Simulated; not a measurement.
# How long does HSE06 take for LiIn63P63?

The system is a supercell of composition LiIn63P63 with a charge of −1 per cell. A run at the HSE06 level (127 atoms, 1×1×1 shifted k mesh) needed 85 s, on one NVIDIA H100 GPU and 4 threads of an AMD EPYC 7R13 (Zen 3), building on an earlier run. Every run below took under five minutes.

Cell: 127 atoms, edges of 16.711 Å, angles of 60°, 25.98 Å³ per atom. Single points with forces, computed with an electronic-structure code. Settings: no spin polarisation. Each run used one NVIDIA H100 GPU and 4 threads of an AMD EPYC 7R13 (Zen 3).

| Method | Basis | k mesh | Gap (eV) | Largest force (eV/Å) | Wall time | Notes |
| --- | --- | --- | --- | --- | --- | --- |
| PBE | PAW (an earlier set), 420 eV | 2×2×2 shifted | 0.86 | 0.078 | 46 s | started from an earlier run; also populations and analysis of states |
| r²SCAN | PAW (an earlier set), 500 eV | 2×2×2 shifted | 1.06 | 0.146 | 27 s |  |
| HSE06 | PAW (an earlier set), 420 eV | 1×1×1 shifted | 1.85 | 0.204 | 85 s | started from an earlier run; also populations and analysis of states |

No ratio to PBE is drawn for r²SCAN or HSE06, since the runs differ in settings.

Times are wall-clock times, each measured once on a host shared with other jobs, which makes it rough. Other jobs may have used the GPU too. The program was a development build of December 2026, and later builds may differ in speed. Gaps lie between the cell's highest filled and lowest empty level on the k mesh. Results belong to these settings; their convergence is not shown here.
